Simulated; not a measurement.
# The cost of calculations on CH6B2BrN

CH6B2BrN has 11 atoms, and is taken here with a charge of +1 and with spin multiplicity 2. A run at the B3LYP-D3(BJ)-ATM/def2-TZVPD level (259 basis functions) finished in 57 s, on 4 threads of an Arm Neoverse V1. Every run below took under five minutes.

Neighbour distances include: B–Br 1.96 Å, B–N 1.38 Å, B–C 1.56 Å, B–B 1.67 Å. Single points with forces, computed with an electronic-structure code. Hardware for each run: 4 threads of an Arm Neoverse V1.
- wPBEh (6-31G, 75 functions; unrestricted; no search from other starts): 2.6 s; energy −2719.15003 hartree
- B3LYP-D3(BJ)-ATM (def2-TZVPD, 259 functions; restricted open-shell; density fitting): 57 s; energy −2720.15249 hartree
- revPBE0 (ANO-RCC-VTZP, 247 functions; unrestricted): 4.6 min; energy −2752.07358 hartree

No ratio to wPBEh/6-31G is drawn for B3LYP-D3(BJ)-ATM/def2-TZVPD or revPBE0/ANO-RCC-VTZP, since the runs differ in settings.

The B3LYP-D3(BJ)-ATM/def2-TZVPD run was launched with `dft run in.yaml --threads 4 --pin off --events-out ev --progress --plain --max-ram 10444MiB`.

Each time is the wall time of a single run on a shared host, where other jobs can slow it. The times of the program are those of a development build of December 2026. Unless noted, its times include a search for a lower state from other starts. The results hold for the settings shown, and need not be converged.
